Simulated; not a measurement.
# How long does CCSD(T) take for C3H5In?

C3H5In (SMILES [CH2]1[CH]2[CH2][In]12) has 9 atoms, and is taken here as neutral and with spin multiplicity 1. A run at the CCSD(T)/def2-SVP level (93 basis functions) finished in 13 s, on 2 threads of an Intel Xeon at 2.5 GHz (Skylake/Cascade Lake).

Neighbour distances: In–C 2.57 Å, C–C 1.40 Å, C–H 1.09 to 1.10 Å. Single points, run with an electronic-structure code. Settings: core potential. Hardware for each run: 2 threads of an Intel Xeon at 2.5 GHz (Skylake/Cascade Lake).
- PBE0 (def2-TZVPD, 212 functions; also forces): 14 s; energy −307.33937 hartree, HOMO–LUMO gap 4.02 eV, dipole 0.90 D
- MP2 (def2-TZVPP, 213 functions; 7 frozen orbitals): 11 s; energy −306.52559 hartree, correlation energy −0.78812 hartree
- CCSD(T) (def2-SVP, 93 functions; 7 frozen orbitals): 13 s; energy −306.15696 hartree, correlation energy −0.55433 hartree

No ratio to PBE0/def2-TZVPD is drawn for MP2/def2-TZVPP or CCSD(T)/def2-SVP, since the runs differ in settings.

Another geometry was used too. Neighbour distances: In–C 2.52 to 2.57 Å, C–C 1.40 Å, C–H 1.08 to 1.09 Å. Single point, computed with an electronic-structure code. Settings: def2-SVP (93 functions); no search from other starts; core potential. r²SCAN-D4 took 2.8 s on 2 threads of an Intel Xeon at 2.5 GHz (Skylake/Cascade Lake). Result: energy −307.34503 hartree, HOMO–LUMO gap 3.05 eV.

The CCSD(T)/def2-SVP run was launched with `dft run input.yaml --threads 2 --pin off --max-ram 4350MiB --events-out events.jsonl --progress --plain --runs-dir runs`.

Each time is the wall time of a single run on a host shared with other jobs, which makes it rough. The program was a development build of December 2026, and later builds may differ in speed. Unless noted, its times include a search for a lower state from other starts. The results hold for the settings shown, and need not be converged.
